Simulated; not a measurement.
# Timings for C3H6O3Si: r²SCAN and PBE0

C3H6O3Si (SMILES O[Si]1(O)CC=CO1) has 13 atoms, and is taken here as neutral and with spin multiplicity 3, which need not be its ground state. A run at the PBE0/def2-SVPD level (201 basis functions) took 7.5 s, on 4 threads of an Arm Neoverse V1. Every run below took under ten seconds.

Neighbour distances include: Si–O 1.64 to 1.70 Å, Si–C 1.87 Å, C–O 1.36 Å, C–C 1.34 to 1.51 Å. Single point, computed with an electronic-structure code. Settings: def2-SVPD (201 functions); unrestricted. PBE0 took 7.5 s on 4 threads of an Arm Neoverse V1. Result: energy −632.25225 hartree.

Another geometry was used too. Neighbour distances include: Si–O 1.62 to 1.66 Å, Si–C 1.90 Å, C–O 1.37 Å, C–C 1.32 to 1.50 Å. Single point, run with an electronic-structure code. Settings: def2-SVP (132 functions); unrestricted; no search from other starts. r²SCAN-D4 took 3.6 s on 4 threads of an Arm Neoverse V1. Result: energy −632.50626 hartree.

The PBE0/def2-SVPD run was launched with `dft run input.yaml --threads 4 --pin off --max-ram 7830MiB --events-out events.jsonl --progress --plain --runs-dir runs`.

Each time is the wall time of a single run on a host shared with other jobs, which makes it rough. The program was a development build of December 2026, and later builds may differ in speed. Unless noted, its times include a search for a lower state from other starts. The results hold for the settings shown, and need not be converged.
